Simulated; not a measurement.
# Timings for Na8P: PBE, CCSD(T) and more

Na8P has 9 atoms, and is taken here with a charge of −1 and with spin multiplicity 1. A run at the CCSD(T)/def2-SVPD level (168 basis functions) took 4.2 min, on 4 threads of an Arm Neoverse V1, building on an earlier run. Every run below took under five minutes.

Neighbour distances: Na–P 2.65 to 2.72 Å, Na–Na 3.31 to 4.12 Å. Single points, run with an electronic-structure code. Settings: no search from other starts. Each run used 4 threads of an Arm Neoverse V1.

| Method | Basis | Energy (hartree) | Correlation energy (hartree) | HOMO–LUMO gap (eV) | Wall time | Notes |
| --- | --- | --- | --- | --- | --- | --- |
| LDA | def2-TZVPD (323 functions) | −1631.84179 | – | 0.79 | 6.5 s | started from an earlier run |
| PBE-D4 | def2-TZVPD (323 functions) | −1638.77611 | – | 0.79 | 15 s | started from an earlier run; also forces |
| B97M-V | def2-TZVPD (323 functions) | −1639.43863 | – | 0.80 | 46 s | started from an earlier run |
| r²SCAN-D4 | def2-TZVPD (323 functions) | −1639.56301 | – | 0.91 | 26 s | started from an earlier run |
| HF | STO-3G (81 functions) | −1613.98105 | – | 4.84 | 0.45 s |  |
| LC-ωPBE | def2-TZVPD (323 functions) | −1639.16067 | – | 3.87 | 17 s | started from an earlier run |
| PBE0-D4 | def2-TZVPD (323 functions) | −1638.90825 | – | 1.60 | 27 s | started from an earlier run |
| MP2 | def2-TZVPD (323 functions) | −1637.26027 | −1.59664 | – | 21 s | 13 frozen orbitals; started from an earlier run |
| CCSD(T) | def2-SVPD (168 functions) | −1635.39364 | −0.30610 | – | 4.2 min | 13 frozen orbitals; started from an earlier run |

No ratio to PBE-D4/def2-TZVPD is drawn for the higher levels, since the runs differ in settings. The highest filled level lies above zero in at least one run, where the extra charge is then held only by the finite basis.

The CCSD(T)/def2-SVPD run was launched with `dft run in.yaml --threads 4 --pin off --events-out ev --progress --plain --max-ram 4787MiB`.

Each time is the wall time of a single run on a host shared with other jobs, which makes it rough. The times of the program are those of a development build of December 2026. The results hold for the settings shown, and need not be converged.
